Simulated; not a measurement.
# What PBEsol and HSE06 cost for B23O36

The system is a supercell of composition B23O36. A run at the HSE06 level (59 atoms, 1×1×1 shifted k mesh) took 73 s, on 8 threads of an Intel Xeon 6975P-C (Granite Rapids), building on an earlier run. Every run below took under five minutes.

Cell: 59 atoms, edges of 11.257, 11.257 and 9.429 Å, angles of 131.3°, 131.3° and 84°, 9.29 Å³ per atom. Single points with forces, computed with an electronic-structure code. Settings: a 1×1×1 shifted k mesh; spin-polarised; total moment held.

| Method | Basis | Gap (eV) | Largest force (eV/Å) | Net moment (μB) | Wall time | Hardware | Notes |
| --- | --- | --- | --- | --- | --- | --- | --- |
| PBEsol | PAW (an earlier set), 420 eV | 0.49 | 0.032 | 1.00 | 2.3 s | 8 threads, Intel Xeon 6975P-C (Granite Rapids) | started from an earlier run |
| r²SCAN | PAW (an earlier set), 500 eV | 1.52 | 0.560 | 1.00 | 10 s | 8 threads, Intel Xeon 6975P-C (Granite Rapids) |  |
| HSE06 | PAW (an earlier set), 420 eV | 3.12 | 0.797 | 1.00 | 73 s | 8 threads, Intel Xeon 6975P-C (Granite Rapids) | started from an earlier run; also populations, field gradients and analysis of states |
| HSE06 | PAW (an earlier set), 420 eV | 3.12 | 0.797 | 1.00 | 36 s | 1 × NVIDIA H100 + 2 threads, AMD EPYC 7R13 (Zen 3) | started from an earlier run; also populations, field gradients and analysis of states |

No ratio to PBEsol is drawn for r²SCAN, HSE06 (CPU) or HSE06 (GPU), since the runs differ in hardware or settings. From PBEsol to HSE06 (CPU) the gap goes from 0.49 to 3.12 eV.

The HSE06 (CPU) run was launched with `dft run input.yaml --threads 8 --pin off --max-ram 19783MiB --backend cpu --events-out ev --progress --plain --runs-dir out`.

Each time is the wall time of a single run on a host shared with other jobs, which makes it rough. Other jobs may have used the GPU too. The program was a development build of December 2026, and later builds may differ in speed. With spin, its times can include a search for a lower state. Gaps lie between the cell's highest filled and lowest empty level on the k mesh. The 1×1×1 mesh is coarse, and a denser one would cost more. Results belong to these settings; their convergence is not shown here.
